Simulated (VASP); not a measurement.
# CoSi15O32: results and run times by method

The system is a supercell of composition CoSi15O32 with a charge of −2 per cell. A run at the HSE06 level (48 atoms, 1×1×1 k mesh) finished in 35 min in VASP, on one NVIDIA H100 GPU and 4 MPI ranks on an AMD EPYC 7R13 (Zen 3).

Cell: 48 atoms, edges of 10.098 Å, angles of 119.6°, 119.6° and 90.7°, 15.27 Å³ per atom. Single points with forces, stress and populations, computed with VASP 6.6.1. Settings: a 1×1×1 k mesh; spin-polarised; total moment held.

| Method | Basis | Largest force (eV/Å) | Net moment (μB) | Wall time | Hardware | Notes |
| --- | --- | --- | --- | --- | --- | --- |
| PBE | PAW (Co, O, Si), 520 eV | 0.106 | 3.00 | 3.1 min | 1 × NVIDIA H100 + 1 MPI rank, AMD EPYC 7R13 (Zen 3) |  |
| r²SCAN | PAW (Co, O, Si), 580 eV | 0.452 | 3.00 | 20 min | 1 MPI rank, Intel Xeon Platinum 8488C (Sapphire Rapids) |  |
| HSE06 | PAW (Co, O, Si), 520 eV | 0.727 | 3.00 | 35 min | 1 × NVIDIA H100 + 4 MPI ranks, AMD EPYC 7R13 (Zen 3) | PRECFOCK = Fast; also field gradients |

No ratio to PBE is drawn for r²SCAN or HSE06, since the runs differ in hardware and settings. The times of r²SCAN and HSE06 include a first step with PBE, which took 8.9 min and 5.3 min. A busy host probably lengthened the run of PBE.

Each step of the HSE06 run was launched with `mpirun -np 4 vasp_std > vasp.out`.

Times are wall-clock times, each measured once on a shared host, where other jobs can slow it. Other jobs may have used the GPU too. The 1×1×1 mesh is coarse, and a denser one would cost more. Results belong to these settings; their convergence is not shown here.
